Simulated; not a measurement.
# What LDA and CCSD(T) cost for C3H11AsSi

C3H11AsSi (SMILES CC(C)[AsH][SiH3]) has 16 atoms, and is taken here as neutral and with spin multiplicity 1. A run at the CCSD(T)/def2-SVP level (147 basis functions) needed 10 s, on 4 threads of an Intel Xeon 6975P-C (Granite Rapids). Every run below took under a minute.

Neighbour distances include: Si–As 2.36 Å, C–As 2.00 Å, C–C 1.52 Å, As–H 1.53 Å. Single points, run with an electronic-structure code. Each run used 4 threads of an Intel Xeon 6975P-C (Granite Rapids).

| Method | Basis | Energy (hartree) | Correlation energy (hartree) | HOMO–LUMO gap (eV) | Dipole (D) | Wall time | Notes |
| --- | --- | --- | --- | --- | --- | --- | --- |
| LDA | def2-TZVPP (337 functions) | −2640.73889 | – | 5.07 | – | 1.9 s |  |
| revPBE-D4 | def2-TZVPP (337 functions) | −2646.12260 | – | 5.23 | – | 2.5 s |  |
| B97M-V | def2-TZVPP (337 functions) | −2645.87858 | – | 5.62 | – | 11 s |  |
| r²SCAN-D4 | def2-TZVPP (337 functions) | −2646.25012 | – | 5.68 | 1.33 | 5.5 s | also forces |
| HSE06-D4 | def2-TZVPP (337 functions) | −2645.81234 | – | 6.27 | – | 4.3 s |  |
| PBE0-D4 | def2-TZVPP (337 functions) | −2645.82632 | – | 7.03 | – | 5.0 s |  |
| ωB97X-V | def2-TZVPP (337 functions) | −2646.07747 | – | 11.20 | – | 9.0 s |  |
| B2PLYP | def2-TZVPP (337 functions) | −2645.74281 | – | – | – | 9.0 s | 17 frozen orbitals |
| MP2 | def2-TZVPP (337 functions) | −2644.13359 | −0.94159 | – | – | 7.5 s | 17 frozen orbitals |
| RPA@PBE | def2-TZVPP (337 functions) | −2644.72545 | −1.60239 | – | – | 7.0 s | 17 frozen orbitals |
| CCSD(T) | def2-SVP (147 functions) | −2643.55966 | −0.87801 | – | – | 10 s | 17 frozen orbitals |

On like hardware and at like settings, B2PLYP/def2-TZVPP took about 4.8 times as long as LDA/def2-TZVPP, MP2/def2-TZVPP about 4.0 times and RPA@PBE/def2-TZVPP about 3.8 times. No ratio to LDA/def2-TZVPP is drawn for r²SCAN-D4/def2-TZVPP or CCSD(T)/def2-SVP, since the runs differ in settings.

The CCSD(T)/def2-SVP run was launched with `dft run in.yaml --threads 4 --pin off --events-out ev --progress --plain --max-ram 11315MiB`.

Each time is the wall time of a single run on a host shared with other jobs, which makes it rough. The program was a development build of December 2026, and later builds may differ in speed. Unless noted, its times include a search for a lower state from other starts. The results hold for the settings shown, and need not be converged.
